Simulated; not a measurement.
How long does r²SCAN take for CHAlGaSi?

CHAlGaSi (SMILES [AlH][C]#[Si][Ga]) has 5 atoms, and is taken here as neutral and with spin multiplicity 2. A run at the r²SCAN-D4/def2-SVP level (87 basis functions) needed 7.2 s, on 2 threads of an Arm Neoverse V1. Every run below took under a minute.

Neighbour distances: Ga–Si 2.55 Å, Si–C 1.75 Å, Al–C 1.91 Å, Al–H 1.68 Å. Single points, computed with an electronic-structure code. Settings: unrestricted. Each run used 2 threads of an Arm Neoverse V1.

Method     Basis                    Energy (hartree)  Wall time  Notes
r²SCAN-D4  def2-SVP (87 functions)  −2494.80049       7.2 s      no search from other starts
HF         STO-3G (42 functions)    −2463.36642       12 s

No ratio is drawn from the two times, since the runs differ in settings. ⟨S²⟩ of the unrestricted determinant reaches 2.77, against 0.75 for a pure spin state.

The r²SCAN-D4/def2-SVP run was launched with:
    dft run input.yaml --threads 2 --pin off --max-ram 4350MiB --events-out events.jsonl --progress --plain --runs-dir runs

Times are wall-clock times, each measured once on a host shared with other jobs, which makes it rough. The program was a development build of December 2026, and later builds may differ in speed. Unless noted, its times include a search for a lower state from other starts. The results hold for the settings shown, and need not be converged.
